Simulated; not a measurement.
# C2H7BSi: results and run times by method

C2H7BSi (SMILES CB[CH][SiH2+]) has 11 atoms, and is taken here with a charge of +1 and with spin multiplicity 2. A run at the r²SCAN-D4/def2-SVP level (95 basis functions) took 3.3 s, on 2 threads of an Arm Neoverse V1. Every run below took under ten seconds.

Neighbour distances include: Si–C 1.82 Å, B–C 1.52 to 1.57 Å, Si–H 1.45 Å, C–H 1.08 to 1.09 Å. Single points, computed with an electronic-structure code. Settings: unrestricted. Each run used 2 threads of an Arm Neoverse V1.
- r²SCAN-D4 (def2-SVP, 95 functions; no search from other starts): 3.3 s; energy −394.13847 hartree
- HF (STO-3G, 31 functions): 0.16 s; energy −388.61390 hartree

No ratio is drawn from the two times, since the runs differ in settings.

The r²SCAN-D4/def2-SVP run was launched with `dft run input.yaml --threads 2 --pin off --max-ram 4350MiB --events-out events.jsonl --progress --plain --runs-dir runs`.

Times are wall-clock times, each measured once on a host shared with other jobs, which makes it rough. The times of the program are those of a development build of December 2026. Unless noted, its times include a search for a lower state from other starts. Results belong to these settings; their convergence is not shown here.
